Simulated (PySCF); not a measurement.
# How long does PBE0 take for C3H5N3Si?

C3H5N3Si (SMILES [SiH3]c1ccnnn1) has 12 atoms, and is taken here as neutral and with spin multiplicity 1. An NMR calculation at the PBE0/pcSseg-1 level (151 basis functions) finished in 32 s in PySCF, on 1 thread of an Arm Neoverse N1. Every run below took under a minute.

Neighbour distances include: Si–C 1.90 Å, N–N 1.29 Å, C–N 1.33 to 1.34 Å, C–C 1.39 Å. NMR calculations with field gradients, computed with PySCF 2.14.0 (with in-house routines). Settings: density fitting.

| Method | Basis | Mean C shielding (ppm) | Mean H shielding (ppm) | HOMO–LUMO gap (eV) | Wall time | Hardware | Notes |
| --- | --- | --- | --- | --- | --- | --- | --- |
| revPBE | cc-pVDZ (127 functions) | 53.2 | 25.63 | 2.86 | 14 s | 1 thread, Arm Neoverse V1 | continuum solvent, acetonitrile; also a triplet excitation |
| PBE0 | pcSseg-1 (151 functions) | 37.0 | 25.56 | 5.14 | 32 s | 1 thread, Arm Neoverse N1 | also fields on a grid |

No cost ratio is given, since the runs differ in hardware and settings.

Each time is the wall time of a single run on a shared host, where other jobs can slow it. Results belong to these settings; their convergence is not shown here.
